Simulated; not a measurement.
The cost of calculations on C7H7

C7H7 has 14 atoms, and is taken here with a charge of +1 and with spin multiplicity 1. A run at the B2PLYP/def2-TZVPP level took 21 s, on 4 threads of an Intel Xeon at 2.5 GHz (Skylake/Cascade Lake). Every run below took under a minute.

Neighbour distances: C–C 1.21 to 1.52 Å, C–H 1.07 to 1.10 Å. Single points, computed with an electronic-structure code. Settings: def2-TZVPP. Each run used 4 threads of an Intel Xeon at 2.5 GHz (Skylake/Cascade Lake).

Method     Energy (hartree)  Wall time  Notes
LDA        −268.17202        3.9 s
PBE-D4     −270.34650        5.8 s
r²SCAN-D4  −270.53344        8.9 s
B3LYP-D4   −270.71908        9.1 s
PBE0-D4    −270.36923        8.3 s
ωB97M-V    −270.57341        18 s
B2PLYP     −270.44920        21 s       7 frozen orbitals

At the same numerical settings on the same kind of machine, r²SCAN-D4 took about 1.5 times as long as PBE-D4, ωB97M-V about 3.2 times and B2PLYP about 3.6 times.

The B2PLYP run was launched with:
    dft run input.yaml --threads 4 --pin off --max-ram 10240MiB --backend cpu --events-out ev --progress --plain --runs-dir out

Times are wall-clock times, each measured once on a host shared with other jobs, which makes it rough. The times of the program are those of a development build of December 2026. Unless noted, its times include a search for a lower state from other starts. Results belong to these settings; their convergence is not shown here.
